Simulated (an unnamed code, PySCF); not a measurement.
The cost of calculations on C6H8N2

C6H8N2 (SMILES Cc1cnc(C)nc1) has 16 atoms, and is taken here as neutral and with spin multiplicity 1. A run at the CCSD(T)/def2-SVP level (152 basis functions) finished in 2.0 min in the unnamed code, on 2 threads of an Intel Xeon at 2.5 GHz (Skylake/Cascade Lake).

Neighbour distances: C–N 1.32 to 1.33 Å, C–C 1.39 to 1.49 Å, C–H 1.08 to 1.09 Å. NMR calculations, run with PySCF 2.14.0 (with in-house routines). Settings: pcSseg-1 (176 functions); density fitting. Hardware for each run: 1 thread of an Intel Xeon Platinum 8488C (Sapphire Rapids).

Method  Mean C shielding (ppm)  Mean H shielding (ppm)  HOMO–LUMO gap (eV)  Notes
OPBE    80.1                    27.49                   3.62                continuum solvent, benzene
PBE0    74.1                    27.57                   6.02

Another geometry was used too. Neighbour distances: C–N 1.33 to 1.34 Å, C–C 1.40 to 1.50 Å, C–H 1.10 Å. Single points, computed with the unnamed code. Each one ran with 2 threads of an Intel Xeon at 2.5 GHz (Skylake/Cascade Lake).

Method   Basis                       Energy (hartree)  Correlation energy (hartree)  Wall time  Notes
MP2      def2-TZVPP (360 functions)  −342.25769        −1.36389                      41 s       8 frozen orbitals
CCSD(T)  def2-SVP (152 functions)    −341.73552        −1.21891                      2.0 min    8 frozen orbitals

No cost ratio is given, since the runs differ in settings.

Neighbour distances: C–N 1.32 to 1.33 Å, C–C 1.39 to 1.49 Å, C–H 1.08 to 1.09 Å. Single point, run with the unnamed code. Settings: def2-SVP (152 functions); no search from other starts. r²SCAN-D4 took 5.4 s on 2 threads of an Intel Xeon at 2.5 GHz (Skylake/Cascade Lake). Result: energy −342.51080 hartree, HOMO–LUMO gap 3.92 eV.

The CCSD(T)/def2-SVP run was launched with:
    dft run input.yaml --threads 2 --pin off --max-ram 5220MiB --events-out events.jsonl --progress --plain --runs-dir runs

Times are wall-clock times, each measured once on a shared host, where other jobs can slow it. The times of the unnamed code are those of a development build of December 2026. Unless noted, its times include a search for a lower state from other starts. Results belong to these settings; their convergence is not shown here.
